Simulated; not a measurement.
AgSiH3Cl: results and run times by method

AgSiH3Cl has 6 atoms, and is taken here with a charge of +1 and with spin multiplicity 1. A run at the CCSD(T)/def2-TZVPPD level (206 basis functions) took 46 s, on 4 threads of an Intel Xeon Platinum 8259CL (Cascade Lake).

Neighbour distances: Ag–Cl 2.45 Å, Si–Cl 2.15 Å, Si–H 1.47 Å. Single points, run with an electronic-structure code. Settings: core potential. Hardware for each run: 4 threads of an Intel Xeon Platinum 8259CL (Cascade Lake).

Method     Basis                        Energy (hartree)  Correlation energy (hartree)  HOMO–LUMO gap (eV)  Wall time  Notes
PBE-D4     def2-TZVPPD (206 functions)  −897.95377        –                             –                   1.6 s
revPBE-D4  def2-TZVPPD (206 functions)  −898.21051        –                             –                   1.6 s
B97M-V     def2-TZVPPD (206 functions)  −898.08256        –                             –                   5.5 s
r²SCAN-D4  def2-TZVPPD (206 functions)  −898.27549        –                             –                   2.5 s
B3LYP-D4   def2-TZVPPD (206 functions)  −898.38785        –                             –                   2.2 s
HSE06-D4   def2-TZVPPD (206 functions)  −897.99612        –                             –                   2.2 s
PBE0-D4    def2-TZVPPD (206 functions)  −898.01168        –                             5.76                2.2 s
B2PLYP     def2-TZVPPD (206 functions)  −897.95321        –                             –                   3.9 s      10 frozen orbitals
MP2        def2-QZVPPD (342 functions)  −897.24066        −1.06272                      –                   8.5 s      10 frozen orbitals
CCSD(T)    def2-TZVPPD (206 functions)  −897.14921        −0.99464                      –                   46 s       10 frozen orbitals

On like hardware and at like settings, PBE0-D4/def2-TZVPPD took about 1.4 times as long as PBE-D4/def2-TZVPPD, B2PLYP/def2-TZVPPD about 2.5 times and CCSD(T)/def2-TZVPPD about 30 times. No ratio to PBE-D4/def2-TZVPPD is drawn for MP2/def2-QZVPPD, since the runs differ in settings.

The CCSD(T)/def2-TZVPPD run was launched with:
    dft run in.yaml --threads 4 --pin off --events-out ev --progress --plain --max-ram 9574MiB

Each time is the wall time of a single run on a host shared with other jobs, which makes it rough. The program was a development build of December 2026, and later builds may differ in speed. Unless noted, its times include a search for a lower state from other starts. Results belong to these settings; their convergence is not shown here.
